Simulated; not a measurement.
# CH4ClGaSe at 11 levels of theory: results, times and hardware

CH4ClGaSe (SMILES C[Se][GaH][Cl]) has 8 atoms, and is taken here as neutral and with spin multiplicity 1. A run at the CCSD(T)/def2-TZVPP level (225 basis functions) took 15 s, on one NVIDIA H100 GPU and 2 threads of an AMD EPYC 7R13 (Zen 3). Every run below took under a minute.

Neighbour distances include: Ga–Se 2.30 Å, Ga–Cl 2.15 Å, C–Se 1.96 Å, Ga–H 1.55 Å. Single points, computed with an electronic-structure code.

| Method | Basis | Energy (hartree) | Correlation energy (hartree) | HOMO–LUMO gap (eV) | Dipole (D) | Wall time | Hardware | Notes |
| --- | --- | --- | --- | --- | --- | --- | --- | --- |
| LDA | def2-TZVPP (225 functions) | −4818.91660 | – | 3.79 | – | 1.9 s | 2 threads, AMD EPYC 7R13 (Zen 3) |  |
| BLYP-D4 | def2-TZVPP (225 functions) | −4827.33281 | – | 3.84 | – | 2.7 s | 2 threads, AMD EPYC 7R13 (Zen 3) |  |
| B97M-V | def2-TZVPP (225 functions) | −4826.31818 | – | 4.30 | – | 13 s | 2 threads, AMD EPYC 7R13 (Zen 3) |  |
| r²SCAN-D4 | def2-TZVPP (225 functions) | −4827.16845 | – | 4.38 | 1.06 | 7.5 s | 2 threads, AMD EPYC 7R13 (Zen 3) | also forces |
| HSE06-D4 | def2-TZVPP (225 functions) | −4826.50311 | – | 4.97 | – | 6.5 s | 2 threads, AMD EPYC 7R13 (Zen 3) |  |
| PBE0-D4 | def2-TZVPP (225 functions) | −4826.51111 | – | 5.73 | – | 6.0 s | 2 threads, AMD EPYC 7R13 (Zen 3) |  |
| r²SCAN0-D4 | def2-TZVPP (225 functions) | −4827.12918 | – | 6.03 | – | 9.0 s | 2 threads, AMD EPYC 7R13 (Zen 3) |  |
| PBE-QIDH | def2-TZVPP (225 functions) | −4825.76366 | – | – | – | 8.5 s | 2 threads, AMD EPYC 7R13 (Zen 3) | 24 frozen orbitals |
| MP2 | def2-QZVPP (425 functions) | −4824.46047 | −1.44332 | – | – | 9.5 s | 1 × NVIDIA H100 + 2 threads, AMD EPYC 7R13 (Zen 3) | 24 frozen orbitals |
| RPA@PBE | def2-TZVPP (225 functions) | −4824.21227 | −1.36836 | – | – | 6.5 s | 2 threads, AMD EPYC 7R13 (Zen 3) | 24 frozen orbitals |
| CCSD(T) | def2-TZVPP (225 functions) | −4823.84415 | −0.92882 | – | – | 15 s | 1 × NVIDIA H100 + 2 threads, AMD EPYC 7R13 (Zen 3) | 24 frozen orbitals |

At the same numerical settings on the same kind of machine, PBE0-D4/def2-TZVPP took about 3.2 times as long as LDA/def2-TZVPP, PBE-QIDH/def2-TZVPP about 4.6 times and RPA@PBE/def2-TZVPP about 3.5 times. No ratio to LDA/def2-TZVPP is drawn for r²SCAN-D4/def2-TZVPP, MP2/def2-QZVPP or CCSD(T)/def2-TZVPP, since the runs differ in hardware or settings.

The CCSD(T)/def2-TZVPP run was launched with `dft run in.yaml --threads 2 --pin off --events-out ev --progress --plain --max-ram 32768MiB --backend cuda --devices 0, --max-vram 18GiB`.

Times are wall-clock times, each measured once on a shared host, where other jobs can slow it. Other jobs may have used the GPU too. The times of the program are those of a development build of December 2026. Unless noted, its times include a search for a lower state from other starts. Results belong to these settings; their convergence is not shown here.
